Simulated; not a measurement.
# The cost of calculations on C6H8O2

C6H8O2 (SMILES O=C1CCC=C1CO) has 16 atoms, and is taken here as neutral and with spin multiplicity 1. A run at the CCSD(T)/def2-SVP level (152 basis functions) took 1.7 min, on 2 threads of an Arm Neoverse V2. Every run below took under five minutes.

Neighbour distances: C–O 1.22 to 1.41 Å, C–C 1.35 to 1.54 Å, O–H 0.97 Å, C–H 1.09 to 1.11 Å. Single points, computed with an electronic-structure code. Each one ran with 2 threads of an Arm Neoverse V2.

| Method | Basis | Energy (hartree) | Correlation energy (hartree) | Wall time | Notes |
| --- | --- | --- | --- | --- | --- |
| MP2 | def2-TZVPP (360 functions) | −383.16221 | −1.43674 | 28 s | 8 frozen orbitals |
| CCSD(T) | def2-SVP (152 functions) | −382.55096 | −1.26346 | 1.7 min | 8 frozen orbitals |

No ratio is drawn from the two times, since the runs differ in settings.

Another geometry was used too. Neighbour distances: C–O 1.21 to 1.41 Å, C–C 1.34 to 1.53 Å, O–H 0.96 Å, C–H 1.08 to 1.10 Å. Single point, run with an electronic-structure code. Settings: def2-SVP (152 functions); no search from other starts. r²SCAN-D4 took 4.2 s on 2 threads of an Arm Neoverse V2. Result: energy −383.38322 hartree, HOMO–LUMO gap 3.67 eV.

The CCSD(T)/def2-SVP run was launched with `dft run input.yaml --threads 2 --pin off --max-ram 5220MiB --events-out events.jsonl --progress --plain --runs-dir runs`.

Times are wall-clock times, each measured once on a shared host, where other jobs can slow it. The times of the program are those of a development build of December 2026. Unless noted, its times include a search for a lower state from other starts. The results hold for the settings shown, and need not be converged.
